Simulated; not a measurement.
Timings for BGeHO: PBE, CCSDT(Q) and more

BGeHO has 4 atoms, and is taken here as neutral and with spin multiplicity 5, which need not be its ground state. A run at the CCSDT(Q)/cc-pVDZ level (60 basis functions) needed 88 s, on 1 thread of an Arm Neoverse V1.

Neighbour distances: Ge–O 1.64 Å, B–Ge 2.02 Å, Ge–H 1.54 Å. Single points, run with an electronic-structure code.

Method    Basis                    Energy (hartree)  Correlation energy (hartree)  Wall time  Hardware                                            Notes
PBE       cc-pVDZ (60 functions)   −2176.93871       –                             4.2 s      1 thread, Arm Neoverse V1                           unrestricted
r²SCAN    cc-pVDZ (60 functions)   −2177.31832       –                             6.0 s      1 thread, Arm Neoverse V1                           unrestricted
HF        cc-pVDZ (60 functions)   −2175.25565       –                             3.2 s      1 thread, Arm Neoverse V1                           unrestricted
B3LYP     cc-pVDZ (60 functions)   −2177.41005       –                             3.4 s      1 thread, Arm Neoverse V1                           unrestricted
PBE0      cc-pVDZ (60 functions)   −2176.99330       –                             4.3 s      1 thread, Arm Neoverse V1                           unrestricted
ωB97M-V   cc-pVDZ (60 functions)   −2177.20828       –                             17 s       1 thread, Arm Neoverse V1                           unrestricted
B2PLYP    cc-pVDZ (60 functions)   −2176.85019       –                             5.5 s      1 thread, Arm Neoverse V1                           16 frozen orbitals; unrestricted
MP2       cc-pVDZ (60 functions)   −2175.50973       −0.26034                      8.0 s      1 thread, Arm Neoverse V1                           16 frozen orbitals; restricted open-shell; density fitting
RPA@PBE   cc-pVDZ (60 functions)   −2175.69600       −0.51000                      7.5 s      1 thread, Arm Neoverse V1                           16 frozen orbitals; unrestricted
CCSD(T)   cc-pVDZ (60 functions)   −2175.55727       −0.30162                      12 s       1 thread, Arm Neoverse V1                           16 frozen orbitals; unrestricted
CCSD(T)   cc-pVTZ (117 functions)  −2175.74070       −0.37741                      17 s       1 × NVIDIA H100 + 2 threads, AMD EPYC 7R13 (Zen 3)  16 frozen orbitals; unrestricted; also forces
CCSDT(Q)  cc-pVDZ (60 functions)   −2175.56056       −0.30490                      88 s       1 thread, Arm Neoverse V1                           16 frozen orbitals; unrestricted

No ratio to PBE/cc-pVDZ is drawn for the higher levels, because of different hardware or settings or searches for a lower state. CCSDT(Q)/cc-pVDZ lies 3.29 millihartree below CCSD(T)/cc-pVDZ.

The CCSDT(Q)/cc-pVDZ run was launched with:
    dft run in.yaml --threads 1 --pin off --events-out ev --progress --plain --max-ram 2393MiB

Each time is the wall time of a single run on a shared host, where other jobs can slow it. Other jobs may have used the GPU too. The program was a development build of December 2026, and later builds may differ in speed. Unless noted, its times include a search for a lower state from other starts. Results belong to these settings; their convergence is not shown here.
